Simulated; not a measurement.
# AlTe3 at 3 levels of theory: results, times and hardware

AlTe3 has 4 atoms, and is taken here with a charge of −1 and with spin multiplicity 3, which need not be its ground state. A run at the PBE0-D4/def2-TZVPD level (220 basis functions) finished in 17 s, on 4 threads of an Arm Neoverse V1. Every run below took under a minute.

Neighbour distances: Te–Te 2.81 Å, Al–Te 2.42 to 2.60 Å. Single points, computed with an electronic-structure code. Settings: def2-TZVPD (220 functions); unrestricted; no search from other starts; core potential. Hardware for each run: 4 threads of an Arm Neoverse V1.

| Method | Energy (hartree) | Wall time | Notes |
| --- | --- | --- | --- |
| PBE-D4 | −1046.55544 | 7.5 s | started from an earlier run |
| r²SCAN-D4 | −1046.99259 | 16 s | started from an earlier run |
| PBE0-D4 | −1046.62703 | 17 s |  |

No ratio to PBE-D4 is drawn for r²SCAN-D4 or PBE0-D4, because of different settings or a start from an earlier run. The highest filled level lies above zero in at least one run, where the extra charge is then held only by the finite basis.

The PBE0-D4 run was launched with `dft run in.yaml --threads 4 --pin off --events-out ev --progress --plain --max-ram 4787MiB`.

Each time is the wall time of a single run on a shared host, where other jobs can slow it. The program was a development build of December 2026, and later builds may differ in speed. Results belong to these settings; their convergence is not shown here.
